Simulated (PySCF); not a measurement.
# What KT2 and PBE0 cost for C6H9NSSe

C6H9NSSe (SMILES CC(C)c1sncc1[SeH]) has 18 atoms, and is taken here as neutral and with spin multiplicity 1. An NMR calculation at the PBE0/pcSseg-1 level (229 basis functions) needed 73 s in PySCF, on 1 thread of an Intel Xeon Platinum 8259CL (Cascade Lake).

Neighbour distances include: C–Se 1.90 Å, N–S 1.63 Å, C–S 1.73 Å, C–N 1.30 Å. NMR calculations, run with PySCF 2.14.0 (with in-house routines). Settings: pcSseg-1 (229 functions); density fitting. Hardware for each run: 1 thread of an Intel Xeon Platinum 8259CL (Cascade Lake).

| Method | Mean C shielding (ppm) | Mean H shielding (ppm) | HOMO–LUMO gap (eV) | Wall time | Notes |
| --- | --- | --- | --- | --- | --- |
| KT2 | 100.8 | 28.89 | 3.69 | 92 s | continuum solvent, benzene |
| PBE0 | 97.0 | 29.08 | 5.56 | 73 s |  |

No ratio is drawn from the two times, since the runs differ in settings.

Times are wall-clock times, each measured once on a host shared with other jobs, which makes it rough. The results hold for the settings shown, and need not be converged.
